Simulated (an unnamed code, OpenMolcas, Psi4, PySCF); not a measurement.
# How long does CCSD(T) take for MoO2Cl2?

MoO2Cl2 (SMILES [O]=[Mo](=[O])([Cl])[Cl]) has 5 atoms, and is taken here as neutral and with spin multiplicity 1. A run at the CCSD(T)/def2-TZVPP level (202 basis functions) finished in 82 s in the unnamed code, on 4 threads of an Intel Xeon Platinum 8488C (Sapphire Rapids). Every run below took under five minutes.

Neighbour distances: Mo–Cl 2.24 Å, Mo–O 1.66 Å. Single points, run with the unnamed code. Settings: core potential. Each one ran with 4 threads of an Intel Xeon Platinum 8488C (Sapphire Rapids).

| Method | Basis | Energy (hartree) | Correlation energy (hartree) | HOMO–LUMO gap (eV) | Dipole (D) | Wall time | Notes |
| --- | --- | --- | --- | --- | --- | --- | --- |
| LDA | def2-TZVPP (202 functions) | −1135.25267 | – | 3.90 | – | 1.2 s |  |
| BLYP-D4 | def2-TZVPP (202 functions) | −1139.36924 | – | 3.91 | – | 1.9 s |  |
| B97M-V | def2-TZVPP (202 functions) | −1139.09547 | – | 4.43 | – | 5.5 s |  |
| r²SCAN-D4 | def2-TZVPP (202 functions) | −1139.29310 | – | 4.31 | 1.20 | 3.6 s | also forces |
| HSE06-D4 | def2-TZVPP (202 functions) | −1138.86841 | – | 5.42 | – | 3.0 s |  |
| PBE0-D4 | def2-TZVPP (202 functions) | −1138.89017 | – | 6.20 | – | 2.3 s |  |
| r²SCAN0-D4 | def2-TZVPP (202 functions) | −1139.17213 | – | 6.47 | – | 4.9 s |  |
| B2PLYP | def2-TZVPP (202 functions) | −1138.94751 | – | – | – | 4.9 s | 12 frozen orbitals |
| MP2 | def2-QZVPP (335 functions) | −1138.10967 | −1.60790 | – | – | 12 s | 12 frozen orbitals |
| RPA@PBE | def2-TZVPP (202 functions) | −1138.47109 | −2.09563 | – | – | 4.1 s | 12 frozen orbitals |
| CCSD(T) | def2-TZVPP (202 functions) | −1137.96267 | −1.49921 | – | – | 82 s | 12 frozen orbitals |

With matching settings and hardware, B2PLYP/def2-TZVPP took about 4.1 times as long as LDA/def2-TZVPP, RPA@PBE/def2-TZVPP about 3.4 times and CCSD(T)/def2-TZVPP about 68 times. No ratio to LDA/def2-TZVPP is drawn for r²SCAN-D4/def2-TZVPP or MP2/def2-QZVPP, since the runs differ in settings.

Neighbour distances: Mo–Cl 2.24 Å, Mo–O 1.66 Å. Single points, computed with Psi4 1.11. Settings: def2-SVP (95 functions); core potential.

| Method | Energy (hartree) | Correlation energy (hartree) | HOMO–LUMO gap (eV) | Dipole (D) | Notes |
| --- | --- | --- | --- | --- | --- |
| PBE | −1138.36813 | – | 3.95 | 1.18 |  |
| r²SCAN | −1138.76301 | – | 4.31 | 1.17 | also forces |
| HF | −1135.91540 | – | 12.72 | 1.51 | also forces |
| B3LYP | −1138.87779 | – | 5.71 | 1.30 |  |
| B2PLYP | −1138.29712 | – | – | – | 12 frozen orbitals; density fitting for correlation |
| MP2 | −1137.04051 | −1.12511 | – | – | 12 frozen orbitals |
| MP3 | −1136.90456 | −0.98916 | – | – | 12 frozen orbitals |
| CCSD | −1136.96281 | −1.04741 | – | – | 12 frozen orbitals |

MP2 gives 107 % of the correlation energy of CCSD.

The geometry is the same as just above. Single points, computed with PySCF 2.14.0. Settings: def2-SVP (95 functions); core potential. Each run used 1 thread of an Arm Neoverse V1.

| Method | Energy (hartree) | Correlation energy (hartree) | HOMO–LUMO gap (eV) | Dipole (D) | Notes |
| --- | --- | --- | --- | --- | --- |
| PBE | −1138.36814 | – | 3.95 | 1.18 |  |
| r²SCAN | −1138.76320 | – | 4.31 | 1.17 |  |
| B3LYP | −1138.87779 | – | 5.71 | 1.30 |  |
| CCSD(T) | −1137.02294 | −1.10753 | – | – | 12 frozen orbitals |

The geometry is the same as just above. Single points, run with OpenMolcas 26.06. Settings: def2-SVP (95 functions); core potential. Each one ran with 1 thread of an AMD EPYC 7R43 (Zen 3).

| Method | Energy (hartree) | Correlation energy (hartree) | HOMO–LUMO gap (eV) | Dipole (D) | Notes |
| --- | --- | --- | --- | --- | --- |
| PBE | −1138.36814 | – | 3.95 | 1.18 | also forces |
| r²SCAN | −1138.76316 | – | 4.31 | 1.17 | also forces |
| HF | −1135.91540 | – | 12.72 | 1.51 | also forces |
| PBE0 | −1138.35367 | – | 6.20 | 1.22 | also forces |
| B2PLYP | −1138.29705 | – | – | – | 12 frozen orbitals |
| MP2 | −1137.04051 | −1.12511 | – | – | 12 frozen orbitals |

The CCSD(T)/def2-TZVPP run was launched with `dft run in.yaml --threads 4 --pin off --events-out ev --progress --plain --max-ram 10444MiB`.

Each time is the wall time of a single run on a shared host, where other jobs can slow it. The times of the unnamed code are those of a development build of December 2026. Unless noted, its times include a search for a lower state from other starts. The results hold for the settings shown, and need not be converged.
